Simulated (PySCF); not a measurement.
# What KT3 and PBE0 cost for C4H5NS

C4H5NS (SMILES Cc1ccns1) has 11 atoms, and is taken here as neutral and with spin multiplicity 1. An NMR calculation at the PBE0/cc-pVTZ level (254 basis functions) finished in 25 s in PySCF, on 1 thread of an Arm Neoverse V1.

Neighbour distances include: N–S 1.63 Å, C–S 1.73 Å, C–N 1.30 Å, C–C 1.37 to 1.48 Å. NMR calculations, computed with PySCF 2.14.0 (with in-house routines). Settings: density fitting. Each one ran with 1 thread of an Arm Neoverse V1.

| Method | Basis | Mean C shielding (ppm) | Mean H shielding (ppm) | HOMO–LUMO gap (eV) | Wall time | Notes |
| --- | --- | --- | --- | --- | --- | --- |
| KT3 | pcSseg-1 (134 functions) | 74.9 | 27.09 | 4.75 | 15 s |  |
| PBE0 | cc-pVTZ (254 functions) | 70.9 | 26.98 | 6.62 | 25 s | also fields on a grid |

No ratio is drawn from the two times, since the runs differ in settings.

Each time is the wall time of a single run on a host shared with other jobs, which makes it rough. Results belong to these settings; their convergence is not shown here.
